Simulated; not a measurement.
Timings for CrSiTe3: PBE, HSE06 and more

The system is a crystal of composition CrSiTe3. A run at the HSE06 level (10 atoms, 4×4×4 k mesh) finished in 3.5 min, on one NVIDIA H100 GPU and 2 threads of an AMD EPYC 7R13 (Zen 3). Every run below took under five minutes.

Cell: 10 atoms, space group R-3, edges of 8.260 Å, angles of 48.8°, 29.32 Å³ per atom. Single points with forces and stress, computed with an electronic-structure code. Settings: spin-polarised.

Method  Basis              k mesh  Gap (eV)  Pressure (GPa)  Largest force (eV/Å)  Net moment (μB)  Wall time  Hardware                                                Notes
LDA     all-electron LAPW  5×5×5   0.48      −3.6            0.462                 6.00             47 s       8 threads, Intel Xeon 6975P-C (Granite Rapids)          also bands on a path
PBEsol  all-electron LAPW  5×5×5   0.51      −2.0            0.336                 6.00             43 s       8 threads, Intel Xeon 6975P-C (Granite Rapids)          also bands on a path
r²SCAN  PAW, 500 eV        5×5×5   0.68      0.0             0.027                 6.00             2.6 min    4 threads, Intel Xeon Platinum 8488C (Sapphire Rapids)  also bands on a path
HSE06   PAW, 420 eV        4×4×4   1.07      −0.4            0.098                 6.00             3.5 min    1 × NVIDIA H100 + 2 threads, AMD EPYC 7R13 (Zen 3)
PBE0    PAW, 420 eV        4×4×4   1.69      −0.5            0.112                 6.00             3.0 min    1 × NVIDIA H100 + 2 threads, AMD EPYC 7R13 (Zen 3)

No ratio to LDA is drawn for r²SCAN, HSE06 or PBE0, since the runs differ in hardware and settings.

The starting cell is the same as above. Relaxations of cell and atoms, computed with an electronic-structure code. Settings: a 5×5×5 k mesh; spin-polarised.

Method  Basis        Relaxed volume (Å³/atom)  Gap (eV)  Net moment (μB)  Wall time  Hardware                          Notes
PBE     PAW, 420 eV  30.81                     0.60      6.00             4.0 min    4 threads, Arm Neoverse V2
r²SCAN  PAW, 500 eV  29.41                     0.69      6.00             78 s       4 threads, AMD EPYC 9R45 (Zen 5)  also fields on a grid

No cost ratio is given, since the runs differ in hardware and settings.

The r²SCAN (relaxation) run was launched with:
    dft run input.yaml --threads 4 --pin off --max-ram 11264MiB --backend cpu --events-out ev --progress --plain --runs-dir out

Each time is the wall time of a single run on a host shared with other jobs, which makes it rough. Other jobs may have used the GPU too. The program was a development build of December 2026, and later builds may differ in speed. With spin, its times can include a search for a lower state. Gaps are read on the k mesh, which can miss the band edges. Some runs may not have reached the lowest state. Results belong to these settings; their convergence is not shown here.
